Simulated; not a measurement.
# What PBE and r²SCAN cost for LuMnIn

The system is a crystal of composition LuMnIn. A relaxation of cell and atoms at the r²SCAN level (3 atoms, 7×7×8 k mesh) took 2.7 min, on 2 threads of an Arm Neoverse V1.

Starting cell: 3 atoms, space group P-6m2, edges of 4.737, 4.737 and 3.401 Å, angles of 90°, 90° and 120°, 22.02 Å³ per atom. Relaxations of cell and atoms, computed with an electronic-structure code. Settings: a 7×7×8 k mesh; spin-polarised. Each one ran with 2 threads of an Arm Neoverse V1.
- LDA (plane waves to 420 eV with PAW): 2.1 min; relaxed volume 19.90 Å³/atom, no gap, net moment 3.44 μB
- PBE (plane waves to 420 eV with PAW): 72 s; relaxed volume 21.99 Å³/atom, no gap, net moment 3.51 μB
- r²SCAN (plane waves to 500 eV with PAW): 2.7 min; relaxed volume 22.11 Å³/atom, no gap, net moment 3.73 μB

No ratio to PBE is drawn for r²SCAN, since the runs differ in settings.

The r²SCAN run was launched with `dft run input.yaml --threads 2 --pin off --max-ram 5632MiB --backend cpu --events-out ev --progress --plain --runs-dir out`.

Each time is the wall time of a single run on a shared host, where other jobs can slow it. The times of the program are those of a development build of December 2026. With spin, its times can include a search for a lower state. Some runs may not have reached the lowest state. Results belong to these settings; their convergence is not shown here.
